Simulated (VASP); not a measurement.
# The cost of calculations on Rb2ScInTe6

The system is a crystal of composition Rb2ScInTe6. A run at the HSE06 level (10 atoms, 2×2×2 k mesh) took 14 min in VASP, with 1 MPI rank on an Intel Xeon Platinum 8488C (Sapphire Rapids).

Cell: 10 atoms, space group I4/m, edges of 7.442, 7.442 and 7.450 Å, angles of 60°, 60° and 90°, 29.21 Å³ per atom. Single points with forces and stress, run with VASP 6.6.1. Settings: no spin polarisation.

| Method | Basis | k mesh | Gap (eV) | Pressure (GPa) | Largest force (eV/Å) | Wall time | Hardware | Notes |
| --- | --- | --- | --- | --- | --- | --- | --- | --- |
| PBE | PAW (In_d, Rb_sv, Sc_sv, Te), 500 eV | 6×6×6 | none | 24.6 | 11.761 | 8.8 min | 1 MPI rank, Intel Xeon (Emerald Rapids) |  |
| HSE06 | PAW (In_d, Rb_sv, Sc_sv, Te), 400 eV | 2×2×2 | none | 23.1 | 11.716 | 14 min | 1 MPI rank, Intel Xeon Platinum 8488C (Sapphire Rapids) | PRECFOCK = Fast |

No cost ratio is given, since the runs differ in hardware and settings. The forces show that the atoms are well away from equilibrium. The time of HSE06 includes a first step with PBE, which took 46 s.

Each step of the HSE06 run was launched with `mpirun -np 1 vasp_std > vasp.out`.

Each time is the wall time of a single run on a host shared with other jobs, which makes it rough. The 2×2×2 mesh is coarse, and a denser one would cost more. Results belong to these settings; their convergence is not shown here.
